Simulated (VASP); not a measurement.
# Mg3Se4 at 2 levels of theory: results, times and hardware

The system is a crystal of composition Mg3Se4. A run at the r²SCAN level (7 atoms, 6×6×10 k mesh) needed 14 min in VASP, with 1 MPI rank on an Intel Xeon.

Cell: 7 atoms, space group Cmmm, edges of 7.053, 7.053 and 3.264 Å, angles of 90°, 90° and 103.1°, 22.59 Å³ per atom. Single points with forces and stress, computed with VASP 6.6.1. Settings: a 6×6×10 k mesh; no spin polarisation.
- PBE (plane waves to 520 eV with PAW (Mg, Se); also fields on a grid): 7.0 min with 1 MPI rank on an AMD EPYC 7R43 (Zen 3); no gap, pressure −0.1 GPa, largest force 0.009 eV/Å
- r²SCAN (plane waves to 660 eV with PAW (Mg, Se)): 14 min with 1 MPI rank on an Intel Xeon; no gap, pressure −1.4 GPa, largest force 0.124 eV/Å

No cost ratio is given, since the runs differ in hardware and settings. The time of r²SCAN includes a first step with PBE, which took 3.6 min.

Each step of the r²SCAN run was launched with `mpirun -np 1 vasp_std > vasp.out`.

Times are wall-clock times, each measured once on a shared host, where other jobs can slow it. The results hold for the settings shown, and need not be converged.
